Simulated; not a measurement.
# How long does HSE06 take for Zr2Al?

The system is a crystal of composition Zr2Al. A run at the HSE06 level (6 atoms, 6×6×4 k mesh) needed 16 s, on 8 threads of an Intel Xeon 6975P-C (Granite Rapids). Every run below took under a minute.

Cell: 6 atoms, space group P6_3/mmc, edges of 4.859, 4.859 and 5.860 Å, angles of 90°, 90° and 120°, 19.97 Å³ per atom. Single points with forces and stress, computed with an electronic-structure code. Settings: no spin polarisation.

| Method | Basis | k mesh | Gap (eV) | Pressure (GPa) | Wall time | Hardware |
| --- | --- | --- | --- | --- | --- | --- |
| PBEsol | PAW (an earlier set), 420 eV | 3×3×2 | none | 0.0 | 0.80 s | 3 threads, Intel Xeon at 2.3 GHz |
| r²SCAN | PAW (an earlier set), 500 eV | 9×9×6 | none | 3.3 | 6.8 s | 4 threads, Intel Xeon Platinum 8259CL (Cascade Lake) |
| HSE06 | PAW (an earlier set), 420 eV | 6×6×4 | none | 2.8 | 16 s | 8 threads, Intel Xeon 6975P-C (Granite Rapids) |

No ratio to PBEsol is drawn for r²SCAN or HSE06, since the runs differ in hardware and settings.

Starting cell: 6 atoms, space group P6_3/mmc, edges of 4.900, 4.900 and 5.936 Å, angles of 90°, 90° and 120°, 20.57 Å³ per atom. Relaxations of cell and atoms, run with an electronic-structure code. Settings: a 9×9×6 k mesh; no spin polarisation.

| Method | Basis | Relaxed volume (Å³/atom) | Gap (eV) | Wall time | Hardware | Notes |
| --- | --- | --- | --- | --- | --- | --- |
| PBE-D3(BJ) | PAW (an earlier set), 420 eV | 19.86 | none | 16 s | 4 threads, Arm Neoverse V1 | also fields on a grid |
| r²SCAN | PAW (an earlier set), 500 eV | 20.56 | none | 17 s | 4 threads, Intel Xeon 6975P-C (Granite Rapids) |  |

No ratio is drawn from the two times, since the runs differ in hardware and settings.

The HSE06 run was launched with `dft run input.yaml --threads 8 --pin off --max-ram 22528MiB --backend cpu --events-out ev --progress --plain --runs-dir out`.

Each time is the wall time of a single run on a host shared with other jobs, which makes it rough. The program was a development build of December 2026, and later builds may differ in speed. The 3×3×2 mesh is coarse, and a denser one would cost more. The results hold for the settings shown, and need not be converged.
